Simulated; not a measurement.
# What PBE and PBE0 cost for Ag3H4

Ag3H4 has 7 atoms, and is taken here with a charge of −1 and with spin multiplicity 3, which need not be its ground state. A run at the PBE0-D4/def2-TZVPD level (156 basis functions) took 13 s, on 4 threads of an Arm Neoverse V2.

Neighbour distances: Ag–Ag 2.80 Å, Ag–H 1.65 to 1.77 Å. Single points, run with an electronic-structure code. Settings: def2-TZVPD (156 functions); unrestricted; no search from other starts; core potential. Hardware for each run: 4 threads of an Arm Neoverse V2.

| Method | Energy (hartree) | Wall time | Notes |
| --- | --- | --- | --- |
| PBE-D4 | −443.37702 | 6.0 s | started from an earlier run |
| r²SCAN-D4 | −443.48519 | 20 s | started from an earlier run |
| PBE0-D4 | −443.29389 | 13 s |  |

No ratio to PBE-D4 is drawn for r²SCAN-D4 or PBE0-D4, because of different settings or a start from an earlier run. The highest filled level lies above zero in at least one run, where the extra charge is then held only by the finite basis.

The PBE0-D4 run was launched with `dft run in.yaml --threads 4 --pin off --events-out ev --progress --plain --max-ram 3916MiB`.

Times are wall-clock times, each measured once on a shared host, where other jobs can slow it. The times of the program are those of a development build of December 2026. The results hold for the settings shown, and need not be converged.
